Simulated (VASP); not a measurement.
# What PBE and HSE06 cost for LiRhSb2

The system is a crystal of composition LiRhSb2. A run at the HSE06 level (4 atoms, 3×3×3 k mesh) needed 19 min in VASP, with 1 MPI rank on an AMD EPYC 7R13 (Zen 3).

Starting cell: 4 atoms, space group R-3m, edges of 3.851, 3.851 and 6.472 Å, angles of 72.7°, 107.3° and 120°, 19.52 Å³ per atom. Relaxation of cell and atoms, run with VASP 6.6.1. Settings: plane waves to 600 eV with PAW (Li_sv, Rh_pv, Sb); a 7×7×7 k mesh; no spin polarisation. PBE took 18 min with 1 MPI rank on an Intel Xeon 6975P-C (Granite Rapids). Result: relaxed volume 21.25 Å³/atom, no gap.

The cell is the same as at the start above. Single point with forces, stress and fields on a grid, computed with VASP 6.6.1. Settings: plane waves to 650 eV with PAW (Li_sv, Rh_pv, Sb); a 3×3×3 k mesh; no spin polarisation. HSE06 took 19 min with 1 MPI rank on an AMD EPYC 7R13 (Zen 3). Result: no gap, pressure 0.0 GPa, largest force 1.083 eV/Å.

The forces show that the atoms are well away from equilibrium. The time of HSE06 includes a first step with PBE, which took 13 s.

Each step of the HSE06 run was launched with `mpirun -np 1 vasp_std > vasp.out`.

Times are wall-clock times, each measured once on a shared host, where other jobs can slow it. The 3×3×3 mesh is coarse, and a denser one would cost more. Results belong to these settings; their convergence is not shown here.
